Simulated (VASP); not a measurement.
# Timings for InSb: PBEsol and r²SCAN

The system is a crystal of composition InSb. A run at the r²SCAN level (2 atoms, 9×9×9 k mesh) needed 3.5 min in VASP, with 1 MPI rank on an Intel Xeon Platinum 8375C (Ice Lake). Every run below took under five minutes.

Cell: 2 atoms, space group F-43m, edges of 4.636, 4.636 and 4.635 Å, angles of 120°, 60° and 120°, 35.21 Å³ per atom. Single point with forces and stress, computed with VASP 6.6.1. Settings: plane waves to 550 eV with PAW (In_d, Sb); a 9×9×9 k mesh; no spin polarisation. r²SCAN took 3.5 min with 1 MPI rank on an Intel Xeon Platinum 8375C (Ice Lake). Result: gap 0.02 eV, pressure 0.0 GPa.

The time of r²SCAN includes a first step with PBE, which took 61 s.

Another cell: 2 atoms, edges of 4.605, 4.605 and 4.611 Å, angles of 120°, 60° and 120°, 34.59 Å³ per atom. Single point with forces, stress and fields on a grid, computed with VASP 6.6.1. Settings: plane waves to 500 eV with PAW (In_d, Sb); a 9×9×9 k mesh; no spin polarisation. PBEsol took 46 s with 1 MPI rank on an Intel Xeon Platinum 8481C (Sapphire Rapids). Result: no gap, pressure 0.1 GPa.

Each step of the r²SCAN run was launched with `mpirun -np 1 vasp_std > vasp.out`.

Each time is the wall time of a single run on a host shared with other jobs, which makes it rough. Gaps are read on the k mesh, which can miss the band edges. Results belong to these settings; their convergence is not shown here.
